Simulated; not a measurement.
# Timings for CH2MgNNa: HF and r²SCAN

CH2MgNNa (SMILES [NaH-][N+]#[C][MgH]) has 6 atoms, and is taken here as neutral and with spin multiplicity 1. A run at the r²SCAN-D4/def2-SVP level (71 basis functions) needed 2.2 s, on 1 thread of an Arm Neoverse V2. Every run below took under ten seconds.

Neighbour distances include: Mg–C 2.08 Å, Na–N 2.26 Å, C–N 1.15 Å, Mg–H 1.59 Å. Single points, run with an electronic-structure code. Each run used 1 thread of an Arm Neoverse V2.

| Method | Basis | Energy (hartree) | Wall time | Notes |
| --- | --- | --- | --- | --- |
| r²SCAN-D4 | def2-SVP (71 functions) | −456.04786 | 2.2 s | no search from other starts |
| HF | STO-3G (30 functions) | −449.18675 | 0.12 s |  |

No ratio is drawn from the two times, since the runs differ in settings.

The r²SCAN-D4/def2-SVP run was launched with `dft run input.yaml --threads 1 --pin off --max-ram 2610MiB --events-out events.jsonl --progress --plain --runs-dir runs`.

Each time is the wall time of a single run on a host shared with other jobs, which makes it rough. The program was a development build of December 2026, and later builds may differ in speed. Unless noted, its times include a search for a lower state from other starts. Results belong to these settings; their convergence is not shown here.
